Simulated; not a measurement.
# BeF2: results and run times by method

The system is a periodic cell of composition BeF2. A run at the r²SCAN level (12 atoms, 6×6×4 k mesh) needed 2.1 min, on 4 threads of an Intel Xeon Platinum 8259CL (Cascade Lake).

Cell: 12 atoms, edges of 4.857, 4.868 and 8.103 Å, angles of 91.3°, 91.1° and 119.1°, 13.94 Å³ per atom. Single points with forces and stress, run with an electronic-structure code. Settings: no spin polarisation. Each run used 4 threads of an Intel Xeon Platinum 8259CL (Cascade Lake).

| Method | Basis | k mesh | Gap (eV) | Pressure (GPa) | Largest force (eV/Å) | Wall time | Notes |
| --- | --- | --- | --- | --- | --- | --- | --- |
| PBE | PAW, 420 eV | 4×4×2 | 8.02 | 0.0 | 0.008 | 7.1 s |  |
| r²SCAN | PAW, 500 eV | 6×6×4 | 8.85 | −2.6 | 0.147 | 2.1 min | also bands on a path, DOS, populations and fields on a grid |

No ratio is drawn from the two times, since the runs differ in settings.

The r²SCAN run was launched with `dft run input.yaml --threads 4 --pin off --max-ram 8192MiB --backend cpu --events-out ev --progress --plain --runs-dir out`.

Each time is the wall time of a single run on a shared host, where other jobs can slow it. The times of the program are those of a development build of December 2026. Gaps are read on the k mesh, which can miss the band edges. Results belong to these settings; their convergence is not shown here.
